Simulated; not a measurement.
# How long does RPA@PBE take for Pt5Sb?

Pt5Sb has 6 atoms, and is taken here with a charge of +1 and with spin multiplicity 1. A run at the RPA@PBE/def2-TZVP level (250 basis functions) needed 2.1 min, on 4 threads of an Arm Neoverse V1, building on an earlier run. Every run below took under five minutes.

Neighbour distances: Pt–Pt 2.45 to 2.72 Å, Pt–Sb 2.50 to 2.57 Å. Single points, run with an electronic-structure code. Settings: def2-TZVP (250 functions); no search from other starts; core potential; started from an earlier run. Each run used 4 threads of an Arm Neoverse V1.

| Method | Energy (hartree) | Correlation energy (hartree) | HOMO–LUMO gap (eV) | Wall time | Notes |
| --- | --- | --- | --- | --- | --- |
| PBE-D4 | −837.18177 | – | 0.08 | 12 s | also forces |
| r²SCAN-D4 | −837.27144 | – | 0.19 | 23 s |  |
| LC-ωPBE | −836.87724 | – | 6.18 | 19 s |  |
| PBE0-D4 | −836.85202 | – | 1.80 | 20 s |  |
| r²SCANh-D4 | −837.10440 | – | 0.86 | 29 s |  |
| B2PLYP | −835.75592 | – | – | 27 s | 4 frozen orbitals |
| MP2 | −833.89523 | −2.77028 | – | 23 s | 4 frozen orbitals |
| RPA@PBE | −834.37099 | −3.44084 | – | 2.1 min | 4 frozen orbitals |

No ratio to PBE-D4 is drawn for the higher levels, since the runs differ in settings.

The RPA@PBE run was launched with `dft run in.yaml --threads 4 --pin off --events-out ev --progress --plain --max-ram 4787MiB`.

Each time is the wall time of a single run on a host shared with other jobs, which makes it rough. The program was a development build of December 2026, and later builds may differ in speed. Results belong to these settings; their convergence is not shown here.
